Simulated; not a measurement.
# Timings for HfHO: PBE, CCSD(T) and more

HfHO has 3 atoms, and is taken here as neutral and with spin multiplicity 4, which need not be its ground state. A run at the CCSD(T)/def2-QZVPP level (168 basis functions) finished in 44 s, on one NVIDIA H100 GPU and 2 threads of an AMD EPYC 7R13 (Zen 3). Every run below took under five minutes.

Neighbour distances: Hf–O 1.84 Å, Hf–H 1.95 Å. Single points, computed with an electronic-structure code. Settings: unrestricted; core potential.

| Method | Basis | Energy (hartree) | Correlation energy (hartree) | Wall time | Hardware | Notes |
| --- | --- | --- | --- | --- | --- | --- |
| PBE | def2-SVP (51 functions) | −123.57683 | – | 14 s | 1 thread, Arm Neoverse V1 |  |
| revPBE | def2-SVP (51 functions) | −123.66864 | – | 15 s | 1 thread, Arm Neoverse V1 |  |
| r²SCAN | def2-SVP (51 functions) | −123.61648 | – | 34 s | 1 thread, Arm Neoverse V1 |  |
| HF | def2-SVP (51 functions) | −122.74057 | – | 3.2 s | 1 thread, Arm Neoverse V1 |  |
| B3LYP | def2-SVP (51 functions) | −123.64450 | – | 6.5 s | 1 thread, Arm Neoverse V1 |  |
| PBE0 | def2-SVP (51 functions) | −123.52580 | – | 6.5 s | 1 thread, Arm Neoverse V1 |  |
| ωB97M-V | def2-SVP (51 functions) | −123.49729 | – | 45 s | 1 thread, Arm Neoverse V1 |  |
| B2PLYP | def2-SVP (51 functions) | −123.37292 | – | 14 s | 1 thread, Arm Neoverse V1 | 5 frozen orbitals |
| RPA@PBE | def2-SVP (51 functions) | −123.11549 | −0.45552 | 20 s | 1 thread, Arm Neoverse V1 | 5 frozen orbitals |
| CCSD(T) | def2-SVP (51 functions) | −122.98050 | −0.23993 | 24 s | 1 thread, Arm Neoverse V1 | 5 frozen orbitals |
| CCSD(T) | def2-QZVPP (168 functions) | −123.18212 | −0.31954 | 44 s | 1 × NVIDIA H100 + 2 threads, AMD EPYC 7R13 (Zen 3) | 5 frozen orbitals |

No ratio to PBE/def2-SVP is drawn for the higher levels, because of different hardware or settings or searches for a lower state. The T1 diagnostic reaches 0.086, so coupled cluster is less dependable here than usual.

Another geometry was used too. Neighbour distances: Hf–O 1.85 Å, Hf–H 1.92 Å. The geometry need not be a minimum. Single points, run with an electronic-structure code. Settings: def2-SVP (51 functions); unrestricted; core potential. Hardware for each run: 1 thread of an Arm Neoverse V1.

| Method | Energy (hartree) | Correlation energy (hartree) | Wall time | Notes |
| --- | --- | --- | --- | --- |
| PBE | −123.57608 | – | 15 s |  |
| MP2 | −123.06215 | −0.31959 | 3.2 s | no frozen orbitals |
| CCSDT(Q) | −122.98495 | −0.24238 | 1.7 min | 5 frozen orbitals |

No ratio to PBE is drawn for MP2 or CCSDT(Q), because of searches for a lower state. The T1 diagnostic reaches 0.099, so coupled cluster is less dependable here than usual.

The CCSD(T)/def2-QZVPP run was launched with `dft run in.yaml --threads 2 --pin off --events-out ev --progress --plain --max-ram 24576MiB --backend cuda --devices 0, --max-vram 18GiB`.

Each time is the wall time of a single run on a host shared with other jobs, which makes it rough. Other jobs may have used the GPU too. The program was a development build of December 2026, and later builds may differ in speed. Unless noted, its times include a search for a lower state from other starts. Results belong to these settings; their convergence is not shown here.
